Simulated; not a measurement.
Li4Se: results and run times by method

Li4Se has 5 atoms, and is taken here as neutral and with spin multiplicity 1. A run at the CCSD(T)/def2-TZVPP level (124 basis functions) took 13 s, on 4 threads of an Arm Neoverse N1, building on an earlier run. Every run below took under a minute.

Neighbour distances: Li–Se 2.34 Å, Li–Li 2.84 to 2.85 Å. No bond of normal length joins Li and Li3Se, which come within 3.27 Å. Single points, run with an electronic-structure code. Settings: no search from other starts. Each run used 4 threads of an Arm Neoverse N1.

Method      Basis                       Energy (hartree)  Correlation energy (hartree)  HOMO–LUMO gap (eV)  Dipole (D)  Wall time  Notes
BLYP-D4     def2-TZVP (104 functions)   −2431.76498       –                             1.51                –           1.4 s      started from an earlier run
PBE-D4      def2-TZVP (104 functions)   −2431.28873       –                             1.51                –           1.2 s      started from an earlier run
r²SCAN-D4   def2-TZVP (104 functions)   −2431.70840       –                             1.69                –           2.7 s      started from an earlier run
HF          6-31G (63 functions)        −2429.38376       –                             5.50                –           0.45 s
HSE06-D4    def2-TZVP (104 functions)   −2431.38290       –                             1.92                –           1.6 s      started from an earlier run
r²SCAN0-D4  def2-TZVP (104 functions)   −2431.70080       –                             2.69                –           3.1 s      started from an earlier run
ωB97M-V     def2-TZVP (104 functions)   −2431.56986       –                             5.11                5.36        7.0 s      started from an earlier run; also forces
MP2         def2-TZVP (104 functions)   −2430.18572       −0.43181                      –                   –           0.85 s     9 frozen orbitals; started from an earlier run
RPA@PBE     def2-TZVP (104 functions)   −2430.47450       −0.74781                      –                   –           2.2 s      9 frozen orbitals; started from an earlier run
CCSD(T)     def2-TZVPP (124 functions)  −2430.24119       −0.48568                      –                   –           13 s       9 frozen orbitals; started from an earlier run

No ratio to PBE-D4/def2-TZVP is drawn for the higher levels, because of different settings or a start from an earlier run.

The CCSD(T)/def2-TZVPP run was launched with:
    dft run in.yaml --threads 4 --pin off --events-out ev --progress --plain --max-ram 3916MiB

Each time is the wall time of a single run on a host shared with other jobs, which makes it rough. The times of the program are those of a development build of December 2026. The results hold for the settings shown, and need not be converged.
